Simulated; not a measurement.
Timings for MgSi32C31: PBEsol and HSE06

The system is a supercell of composition MgSi32C31 with a charge of +1 per cell. A run at the HSE06 level (64 atoms, 1×1×1 shifted k mesh) needed 4.6 min, on 7 threads of an Arm Neoverse V2. Every run below took under five minutes.

Cell: 64 atoms, edges of 8.714 Å, angles of 90°, 10.34 Å³ per atom. Single point with forces, populations and analysis of states, computed with an electronic-structure code. Settings: plane waves to 420 eV with PAW; a 1×1×1 shifted k mesh; spin-polarised; symmetry off. HSE06 took 4.6 min on 7 threads of an Arm Neoverse V2. Result: largest force 0.165 eV/Å.

At one k point in this cell, the results of HSE06 may be off.

Starting cell: 64 atoms, edges of 8.714 Å, angles of 90°, 10.34 Å³ per atom. Its atoms' positions may differ from those above. Relaxation of the atoms, computed with an electronic-structure code. Further output: populations. Settings: plane waves to 420 eV with PAW; a 1×1×1 shifted k mesh; spin-polarised; symmetry off. PBEsol took 1.9 min on 7 threads of an Arm Neoverse V2. Result: gap 0.29 eV, net moment 1.00 μB.

The HSE06 run was launched with:
    dft run in.yaml --threads 7 --pin off --max-ram 13300MiB --runs-dir r --events-out ev --progress --plain

Each time is the wall time of a single run on a host shared with other jobs, which makes it rough. The times of the program are those of a development build of December 2026. With spin, its times can include a search for a lower state. Gaps lie between the cell's highest filled and lowest empty level on the k mesh. The 1×1×1 mesh is coarse, and a denser one would cost more. Results belong to these settings; their convergence is not shown here.
